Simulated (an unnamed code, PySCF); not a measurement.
Timings for AsH3O: PBE, CCSDT(Q) and more

AsH3O has 5 atoms, and is taken here as neutral and with spin multiplicity 1. A run at the CCSDT(Q)/cc-pVDZ level (56 basis functions) took 31 s in the unnamed code, on 1 thread of an AMD EPYC.

Neighbour distances: As–O 1.80 Å, As–H 1.53 Å, O–H 0.96 Å. Single points, computed with the unnamed code. Each run used 1 thread of an AMD EPYC.

Method          Basis                   Energy (hartree)  Correlation energy (hartree)  HOMO–LUMO gap (eV)  Wall time  Notes
PBE             cc-pVDZ (56 functions)  −2312.43713       –                             5.08                2.0 s
B97M-V          cc-pVDZ (56 functions)  −2312.42029       –                             –                   8.0 s
r²SCAN          cc-pVDZ (56 functions)  −2312.80926       –                             –                   4.0 s
HF              cc-pVDZ (56 functions)  −2310.76550       –                             –                   2.3 s      unrestricted
B3LYP           cc-pVDZ (56 functions)  −2312.90234       –                             –                   3.2 s
PBE0            cc-pVDZ (56 functions)  −2312.50431       –                             7.24                3.2 s
ωB97M-V         cc-pVDZ (56 functions)  −2312.70040       –                             11.45               9.0 s
B2PLYP          cc-pVDZ (56 functions)  −2312.36748       –                             –                   4.2 s      15 frozen orbitals
MP2             6-31G* (56 functions)   −2310.77094       −0.28251                      –                   3.2 s      15 frozen orbitals; also forces
RPA@PBE         cc-pVDZ (56 functions)  −2311.24171       −0.50532                      –                   4.0 s      15 frozen orbitals
MRCISD+Q(14,8)  STO-3G (26 functions)   −2284.94583       –                             –                   2.8 s      frozen core
CCSD(T)         cc-pVDZ (56 functions)  −2311.10524       −0.33974                      –                   2.7 s      15 frozen orbitals
BCCD(T)         cc-pVDZ (56 functions)  −2311.10530       −0.33980                      –                   3.5 s      15 frozen orbitals
CCSDT(Q)        cc-pVDZ (56 functions)  −2311.10674       −0.34123                      –                   31 s       15 frozen orbitals

With matching settings and hardware, RPA@PBE/cc-pVDZ took about 0.49 times as long as B97M-V/cc-pVDZ, CCSD(T)/cc-pVDZ about 0.33 times and CCSDT(Q)/cc-pVDZ about 3.8 times. A ratio under one can come from fewer iterations or a quieter host. No ratio to B97M-V/cc-pVDZ is drawn for MP2/6-31G* or MRCISD+Q(14,8)/STO-3G, since the runs differ in settings. CCSDT(Q)/cc-pVDZ lies 1.50 millihartree below CCSD(T)/cc-pVDZ.

Another geometry was used too. Neighbour distances: As–O 1.79 Å, As–H 1.54 Å, O–H 0.96 Å. Single points, run with PySCF 2.14.0. Settings: def2-TZVPP (121 functions); density fitting. Each one ran with 1 thread of an Arm Neoverse N1.

Method     Energy (hartree)  HOMO–LUMO gap (eV)  Dipole (D)  Notes
PBE-D4     −2312.51304       5.21                1.59
r²SCAN-D4  −2312.88222       5.81                1.68
B3LYP-D4   −2312.98083       6.84                1.64
PBE-QIDH   −2312.19517       –                   –           15 frozen orbitals

The CCSDT(Q)/cc-pVDZ run was launched with:
    dft run in.yaml --threads 1 --pin off --events-out ev --progress --plain --max-ram 2393MiB

Each time is the wall time of a single run on a shared host, where other jobs can slow it. The unnamed code was a development build of December 2026, and later builds may differ in speed. Unless noted, its times include a search for a lower state from other starts. The results hold for the settings shown, and need not be converged.
